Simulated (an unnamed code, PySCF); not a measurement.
# What r²SCAN and CCSD(T) cost for C6H5BrO

C6H5BrO (SMILES Oc1ccc(Br)cc1) has 13 atoms, and is taken here as neutral and with spin multiplicity 1. A run at the CCSD(T)/def2-SVP level (155 basis functions) needed 2.9 min in the unnamed code, on 2 threads of an Intel Xeon at 2.5 GHz (Skylake/Cascade Lake).

Neighbour distances include: C–Br 1.91 Å, C–O 1.36 Å, C–C 1.39 to 1.40 Å, O–H 0.97 Å. Single points, computed with the unnamed code. Each one ran with 2 threads of an Intel Xeon at 2.5 GHz (Skylake/Cascade Lake).

| Method | Basis | Energy (hartree) | Correlation energy (hartree) | Wall time | Notes |
| --- | --- | --- | --- | --- | --- |
| MP2 | def2-TZVPP (335 functions) | −2878.96289 | −1.45533 | 58 s | 16 frozen orbitals |
| CCSD(T) | def2-SVP (155 functions) | −2878.12067 | −1.27239 | 2.9 min | 16 frozen orbitals |

No cost ratio is given, since the runs differ in settings.

Another geometry was used too. Neighbour distances include: C–Br 1.89 Å, C–O 1.35 Å, C–C 1.39 to 1.40 Å, O–H 0.96 Å. TDDFT calculation with polarisability, run with PySCF 2.14.0 (with in-house routines). Settings: def2-SVPD (224 functions); density fitting; continuum solvent, chloroform; ωB97X-D (6 singlets). Result: lowest singlet excitation 4.98 eV, HOMO–LUMO gap 9.37 eV.

Another geometry was used too. Neighbour distances include: C–Br 1.91 Å, C–O 1.36 Å, C–C 1.38 to 1.39 Å, O–H 0.97 Å. Single point, run with the unnamed code. Settings: def2-SVP (155 functions); no search from other starts. r²SCAN-D4 took 9.0 s on 2 threads of an Intel Xeon at 2.5 GHz (Skylake/Cascade Lake). Result: energy −2880.31272 hartree, HOMO–LUMO gap 4.35 eV.

The CCSD(T)/def2-SVP run was launched with `dft run input.yaml --threads 2 --pin off --max-ram 5220MiB --events-out events.jsonl --progress --plain --runs-dir runs`.

Each time is the wall time of a single run on a shared host, where other jobs can slow it. The times of the unnamed code are those of a development build of December 2026. Unless noted, its times include a search for a lower state from other starts. The results hold for the settings shown, and need not be converged.
